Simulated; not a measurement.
# C33H17F3OS6: results and run times by method

C33H17F3OS6 has 60 atoms, and is taken here with a charge of −1 and with spin multiplicity 2. A run at the PBE0-D4/def2-TZVP level (1471 basis functions) needed 53 s, on one NVIDIA H100 GPU and 5 threads of an AMD EPYC 7R13 (Zen 3). Every run below took under a minute.

Neighbour distances include: C–S 1.74 to 1.77 Å, C–F 1.32 to 1.35 Å, C–O 1.36 to 1.42 Å, C–C 1.36 to 1.46 Å. Single points, run with an electronic-structure code. Settings: def2-TZVP (1471 functions); unrestricted; no search from other starts; density fitting. Each run used one NVIDIA H100 GPU and 5 threads of an AMD EPYC 7R13 (Zen 3).

| Method | Energy (hartree) | Wall time | Notes |
| --- | --- | --- | --- |
| PBE-D4 | −4029.55133 | 28 s | started from an earlier run |
| PBE0-D4 | −4029.77782 | 53 s |  |

No ratio is drawn from the two times, since the runs differ in settings.

The PBE0-D4 run was launched with `dft run in.yaml --threads 5 --pin off --events-out ev --progress --plain --max-ram 66560MiB --backend cuda --devices 0, --max-vram 37GiB`.

Times are wall-clock times, each measured once on a host shared with other jobs, which makes it rough. Other jobs may have used the GPU too. The program was a development build of December 2026, and later builds may differ in speed. The results hold for the settings shown, and need not be converged.
